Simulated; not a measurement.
# How long does HSE06 take for B63SnN64?

The system is a supercell of composition B63SnN64 with a charge of +1 per cell. A run at the HSE06 level (128 atoms, 1×1×1 shifted k mesh) took 25 s, on one NVIDIA H100 GPU and 4 threads of an AMD EPYC 7R13 (Zen 3), building on an earlier run.

Cell: 128 atoms, edges of 9.953, 9.953 and 12.991 Å, angles of 90°, 90° and 120°, 8.71 Å³ per atom. Single points with forces, computed with an electronic-structure code. Settings: no spin polarisation. Each run used one NVIDIA H100 GPU and 4 threads of an AMD EPYC 7R13 (Zen 3).
- PBE (plane waves to 420 eV with PAW (an earlier set); 2×2×2 shifted mesh; started from an earlier run; also populations and analysis of states): 15 s; gap 2.69 eV, largest force 0.055 eV/Å
- r²SCAN (plane waves to 500 eV with PAW (an earlier set); 1×1×1 shifted mesh): 4.9 s; gap 3.16 eV, largest force 0.251 eV/Å
- HSE06 (plane waves to 420 eV with PAW (an earlier set); 1×1×1 shifted mesh; started from an earlier run; also populations and analysis of states): 25 s; gap 4.02 eV, largest force 0.463 eV/Å

No ratio to PBE is drawn for r²SCAN or HSE06, since the runs differ in settings.

Each time is the wall time of a single run on a host shared with other jobs, which makes it rough. Other jobs may have used the GPU too. The times of the program are those of a development build of December 2026. Gaps lie between the cell's highest filled and lowest empty level on the k mesh. The 1×1×1 mesh is coarse, and a denser one would cost more. The results hold for the settings shown, and need not be converged.
